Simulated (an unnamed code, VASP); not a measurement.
# What r²SCAN cost for Al18

The system is a slab of composition Al18. A relaxation of the atoms at the r²SCAN level (18 atoms, 12×4×1 k mesh) needed 11 min in the unnamed code, on 2 threads of an AMD EPYC (Zen 3).

Cell: 18 atoms, edges of 12.150, 5.728 and 14.864 Å, angles of 90°. Single point with forces and stress, computed with VASP 6.6.1. Settings: plane waves to 400 eV with PAW (Al); a 1×2×1 k mesh; no spin polarisation; PBE. Result: no gap, largest force 0.006 eV/Å.

Another structure of this composition, at the start: 18 atoms, edges of 2.822, 9.262 and 24.776 Å, angles of 90°. Relaxation of the atoms, run with the unnamed code. Further output: fields on a grid. Settings: plane waves to 500 eV with PAW; a 12×4×1 k mesh; no spin polarisation. r²SCAN took 11 min on 2 threads of an AMD EPYC (Zen 3). Result: no gap.

The r²SCAN run was launched with `dft run input.yaml --threads 2 --pin off --max-ram 5120MiB --backend cpu --events-out ev --progress --plain --runs-dir out`.

Times are wall-clock times, each measured once on a shared host, where other jobs can slow it. The times of the unnamed code are those of a development build of December 2026. The 1×2×1 mesh is coarse. Results belong to these settings; their convergence is not shown here.
